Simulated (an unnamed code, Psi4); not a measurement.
# BOCl2 at 9 levels of theory: results, times and hardware

BOCl2 (SMILES [O]B(Cl)Cl) has 4 atoms, and is taken here as neutral and with spin multiplicity 2.

Neighbour distances: B–Cl 1.74 Å, B–O 1.33 Å. Single points, run with the unnamed code. Settings: unrestricted. Hardware for each run: 1 thread of an Arm Neoverse N1.

| Method | Basis | Energy (hartree) | Correlation energy (hartree) | Dipole (D) | Wall time | Notes |
| --- | --- | --- | --- | --- | --- | --- |
| BLYP | pc-0 (44 functions) | −1019.81338 | – | 1.00 | 4.8 s | also forces |
| PBE0 | 6-31G* (68 functions) | −1020.07353 | – | – | 2.7 s |  |
| MP2 | STO-3G (28 functions) | −1007.56087 | −0.07415 | – | 0.62 s | 12 frozen orbitals |
| CCSD | STO-3G (28 functions) | −1007.57813 | −0.09141 | – | 0.79 s | 12 frozen orbitals |
| CCSD(T) | STO-3G (28 functions) | −1007.58256 | −0.09585 | – | 0.81 s | 12 frozen orbitals |
| CCSDT | STO-3G (28 functions) | −1007.58351 | −0.09678 | – | 2.2 s | 12 frozen orbitals |
| CCSDT(Q) | STO-3G (28 functions) | −1007.58344 | −0.09672 | – | 3.6 s | 12 frozen orbitals |

No ratio to BLYP/pc-0 is drawn for the higher levels, since the runs differ in settings. CCSDT(Q)/STO-3G lies 0.88 millihartree below CCSD(T)/STO-3G.

The geometry is the same as above. Single points with forces, computed with Psi4 1.11. Settings: aug-cc-pVDZ (100 functions); unrestricted. Each one ran with 1 thread of an Intel Xeon 6975P-C (Granite Rapids).

| Method | Energy (hartree) | Dipole (D) |
| --- | --- | --- |
| PBE | −1020.07024 | 1.16 |
| M06-L | −1020.54494 | 0.78 |
| PBE0 | −1020.14576 | 0.66 |

The PBE0/aug-cc-pVDZ run was launched with `python bcl2o.py`.

Times are wall-clock times, each measured once on a shared host, where other jobs can slow it. The times of the unnamed code are those of a development build of December 2026. Unless noted, its times include a search for a lower state from other starts. The results hold for the settings shown, and need not be converged.
